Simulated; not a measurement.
# C4H4: results and run times by method

C4H4 (SMILES C#CC=C) has 8 atoms, and is taken here as neutral and with spin multiplicity 3, which need not be its ground state. A run at the r²SCAN50/6-31G* level (64 basis functions) finished in 4.0 s, on 4 threads of an Arm Neoverse V2.

Neighbour distances: C–C 1.20 to 1.42 Å, C–H 1.06 to 1.09 Å. Single point with forces, run with an electronic-structure code. Settings: 6-31G* (64 functions); unrestricted. r²SCAN50 took 4.0 s on 4 threads of an Arm Neoverse V2. Result: energy −154.47565 hartree, dipole 0.06 D.

Another geometry was used too. Neighbour distances: C–C 1.20 to 1.41 Å, C–H 1.05 to 1.08 Å. Single point, run with an electronic-structure code. Settings: def2-SVP (76 functions); unrestricted; no search from other starts. r²SCAN-D4 took 7.2 s on 1 thread of an AMD EPYC (Zen 3). Result: energy −154.39426 hartree.

The r²SCAN50/6-31G* run was launched with `dft run in.yaml --threads 4 --pin off --events-out ev --progress --plain --max-ram 10444MiB`.

Times are wall-clock times, each measured once on a host shared with other jobs, which makes it rough. The times of the program are those of a development build of December 2026. Unless noted, its times include a search for a lower state from other starts. The results hold for the settings shown, and need not be converged.
